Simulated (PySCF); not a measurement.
# C5H3N2P: results and run times by method

C5H3N2P (SMILES N#Cc1cnccp1) has 11 atoms, and is taken here as neutral and with spin multiplicity 1. An NMR calculation at the PBE0/pcSseg-1 level (158 basis functions) took 16 s in PySCF, on 1 thread of an AMD EPYC 7R13 (Zen 3).

Neighbour distances: C–P 1.74 to 1.75 Å, C–N 1.15 to 1.32 Å, C–C 1.38 to 1.41 Å, C–H 1.08 to 1.09 Å. NMR calculations with field gradients, computed with PySCF 2.14.0 (with in-house routines). Settings: density fitting. Each one ran with 1 thread of an AMD EPYC 7R13 (Zen 3).
- PBE0 (pcSseg-1, 158 functions): 16 s; mean C shielding 38.4 ppm, mean H shielding 22.34 ppm, HOMO–LUMO gap 5.11 eV
- WP04 (ANO-RCC-VDZP, 131 functions; also a triplet excitation): 29 s; mean C shielding 38.2 ppm, mean H shielding 22.75 ppm, HOMO–LUMO gap 4.24 eV

No cost ratio is given, since the runs differ in settings.

Times are wall-clock times, each measured once on a shared host, where other jobs can slow it. Results belong to these settings; their convergence is not shown here.
